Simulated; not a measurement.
# InSiH3ClF: results and run times by method

InSiH3ClF (SMILES [F][InH][SiH2]Cl) has 7 atoms, and is taken here as neutral and with spin multiplicity 1. A run at the r²SCAN-D4/def2-SVP level (91 basis functions) took 3.6 s, on 1 thread of an Intel Xeon at 2.7 GHz. Every run below took under ten seconds.

Neighbour distances include: In–Si 2.60 Å, In–F 2.00 Å, Si–Cl 2.02 Å, In–H 1.77 Å. Single points, run with an electronic-structure code. Each one ran with 1 thread of an Intel Xeon at 2.7 GHz.

| Method | Basis | Energy (hartree) | HOMO–LUMO gap (eV) | Wall time | Notes |
| --- | --- | --- | --- | --- | --- |
| r²SCAN-D4 | def2-SVP (91 functions) | −1041.18519 | 4.24 | 3.6 s | no search from other starts; core potential |
| HF | STO-3G (53 functions) | −6522.90090 | – | 1.2 s |  |

No cost ratio is given, since the runs differ in settings.

The r²SCAN-D4/def2-SVP run was launched with `dft run input.yaml --threads 1 --pin off --max-ram 2610MiB --events-out events.jsonl --progress --plain --runs-dir runs`.

Times are wall-clock times, each measured once on a host shared with other jobs, which makes it rough. The program was a development build of December 2026, and later builds may differ in speed. Unless noted, its times include a search for a lower state from other starts. Results belong to these settings; their convergence is not shown here.
